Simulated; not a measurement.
What PBE and RPA@PBE cost for In2Se3

In2Se3 has 5 atoms, and is taken here with a charge of −1 and with spin multiplicity 2. A run at the RPA@PBE/def2-TZVPD level (283 basis functions) finished in 34 s, on 4 threads of an Arm Neoverse V2, building on an earlier run. Every run below took under a minute.

Neighbour distances: In–Se 2.64 to 2.72 Å, Se–Se 2.38 Å. Single points, computed with an electronic-structure code. Settings: def2-TZVPD (283 functions); unrestricted; no search from other starts; core potential; started from an earlier run. Each run used 4 threads of an Arm Neoverse V2.

Method     Energy (hartree)  Correlation energy (hartree)  Wall time  Notes
PBE-D4     −7584.15620       –                             15 s       also forces
revPBE-D4  −7584.73598       –                             13 s
r²SCAN-D4  −7585.32139       –                             29 s
HF         −7578.18962       –                             36 s
PBE0-D4    −7584.36538       –                             28 s
PBE-QIDH   −7582.98495       –                             50 s       35 frozen orbitals
MP2        −7579.55567       −1.36605                      44 s       35 frozen orbitals
RPA@PBE    −7580.04442       −1.95328                      34 s       35 frozen orbitals

No ratio to PBE-D4 is drawn for the higher levels, since the runs differ in settings.

The RPA@PBE run was launched with:
    dft run in.yaml --threads 4 --pin off --events-out ev --progress --plain --max-ram 4787MiB

Times are wall-clock times, each measured once on a host shared with other jobs, which makes it rough. The times of the program are those of a development build of December 2026. Results belong to these settings; their convergence is not shown here.
